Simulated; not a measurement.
# C2H6FO2Sc: results and run times by method

C2H6FO2Sc has 12 atoms, and is taken here with a charge of −1 and with spin multiplicity 2. A run at the PBE0/def2-SVPD level (191 basis functions) took 8.4 s, on 2 threads of an Arm Neoverse V2. Every run below took under a minute.

Neighbour distances: Sc–F 1.84 Å, Sc–O 1.86 Å, C–O 1.38 Å, C–H 1.11 Å. Single point, computed with an electronic-structure code. Settings: def2-SVPD (191 functions); unrestricted; no search from other starts. PBE0 took 8.4 s on 2 threads of an Arm Neoverse V2. Result: energy −1090.16375 hartree.

Another geometry was used too. Neighbour distances: Sc–F 1.89 Å, Sc–O 1.82 to 1.94 Å, C–O 1.32 to 1.41 Å, C–H 1.02 to 1.19 Å. The geometry need not be a minimum. Single point with forces, run with an electronic-structure code. Settings: aug-cc-pVDZ (228 functions); unrestricted; no search from other starts. B97M-V took 25 s on 4 threads of an Arm Neoverse V2. Result: energy −1090.78547 hartree.

The PBE0/def2-SVPD run was launched with `dft run input.yaml --threads 2 --pin off --max-ram 6090MiB --events-out events.jsonl --progress --plain --runs-dir runs`.

Times are wall-clock times, each measured once on a host shared with other jobs, which makes it rough. The times of the program are those of a development build of December 2026. Results belong to these settings; their convergence is not shown here.
